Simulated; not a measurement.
The cost of calculations on BNOF

BNOF has 4 atoms, and is taken here with a charge of −1 and with spin multiplicity 3, which need not be its ground state. A run at the CCSD(T)/def2-TZVPPD level (154 basis functions) finished in 2.9 min, on 1 thread of an AMD EPYC (Zen 3). Every run below took under five minutes.

Neighbour distances: B–F 1.42 Å, B–O 1.29 Å, B–N 1.48 Å. Single points, computed with an electronic-structure code. Settings: unrestricted. Hardware for each run: 1 thread of an AMD EPYC (Zen 3).

Method   Basis                        Energy (hartree)  Correlation energy (hartree)  Wall time  Notes
PBE0     def2-TZVPD (154 functions)   −254.56609        –                             17 s       also forces
CCSD(T)  def2-TZVPPD (154 functions)  −254.39586        −0.76453                      2.9 min    4 frozen orbitals

No ratio is drawn from the two times, since the runs differ in settings.

The CCSD(T)/def2-TZVPPD run was launched with:
    dft run input.yaml --threads 1 --pin off --max-ram 2610MiB --events-out events.jsonl --progress --plain --runs-dir runs

Times are wall-clock times, each measured once on a shared host, where other jobs can slow it. The program was a development build of December 2026, and later builds may differ in speed. Unless noted, its times include a search for a lower state from other starts. The results hold for the settings shown, and need not be converged.
